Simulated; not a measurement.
# What PBE and CCSD(T) cost for CH3NZn

CH3NZn (SMILES C=[N][ZnH]) has 6 atoms, and is taken here as neutral and with spin multiplicity 1. A run at the CCSD(T)/def2-TZVPP level (168 basis functions) took 22 s, on 2 threads of an Intel Xeon at 2.6 GHz. Every run below took under a minute.

Neighbour distances: Zn–N 1.83 Å, C–N 1.25 Å, Zn–H 1.52 Å, C–H 1.10 Å. Single points, computed with an electronic-structure code. Settings: def2-TZVPP (168 functions). Each one ran with 2 threads of an Intel Xeon at 2.6 GHz.
- PBE-D4: 1.6 s; energy −1873.67067 hartree
- r²SCAN-D4: 2.6 s; energy −1873.98281 hartree
- B3LYP-D4: 2.1 s; energy −1874.11493 hartree
- PBE0-D4: 2.1 s; energy −1873.68954 hartree, HOMO–LUMO gap 5.22 eV
- ωB97M-V: 5.5 s; energy −1873.91382 hartree
- CCSD(T) (11 frozen orbitals): 22 s; energy −1872.73500 hartree, correlation energy −0.87692 hartree

At the same numerical settings on the same kind of machine, r²SCAN-D4 took about 1.7 times as long as PBE-D4, ωB97M-V about 3.5 times and CCSD(T) about 14 times.

The CCSD(T) run was launched with `dft run in.yaml --threads 2 --pin off --events-out ev --progress --plain --max-ram 4352MiB`.

Times are wall-clock times, each measured once on a shared host, where other jobs can slow it. The program was a development build of December 2026, and later builds may differ in speed. Unless noted, its times include a search for a lower state from other starts. The results hold for the settings shown, and need not be converged.
